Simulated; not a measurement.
# GeSi2H2O: results and run times by method

GeSi2H2O (SMILES O=[Si]=[Ge]=[SiH2]) has 6 atoms, and is taken here as neutral and with spin multiplicity 1. A run at the r²SCAN-D4/def2-SVP level (92 basis functions) needed 2.0 s, on 2 threads of an Intel Xeon Platinum 8259CL (Cascade Lake). Every run below took under ten seconds.

Neighbour distances: Ge–Si 2.26 to 2.27 Å, Si–O 1.51 Å, Si–H 1.48 Å. Single points, run with an electronic-structure code. Hardware for each run: 2 threads of an Intel Xeon Platinum 8259CL (Cascade Lake).
- r²SCAN-D4 (def2-SVP, 92 functions; no search from other starts): 2.0 s; energy −2731.78450 hartree, HOMO–LUMO gap 2.54 eV
- HF (STO-3G, 43 functions): 0.48 s; energy −2697.79104 hartree

No cost ratio is given, since the runs differ in settings.

The r²SCAN-D4/def2-SVP run was launched with `dft run input.yaml --threads 2 --pin off --max-ram 4350MiB --events-out events.jsonl --progress --plain --runs-dir runs`.

Times are wall-clock times, each measured once on a shared host, where other jobs can slow it. The times of the program are those of a development build of December 2026. Unless noted, its times include a search for a lower state from other starts. Results belong to these settings; their convergence is not shown here.
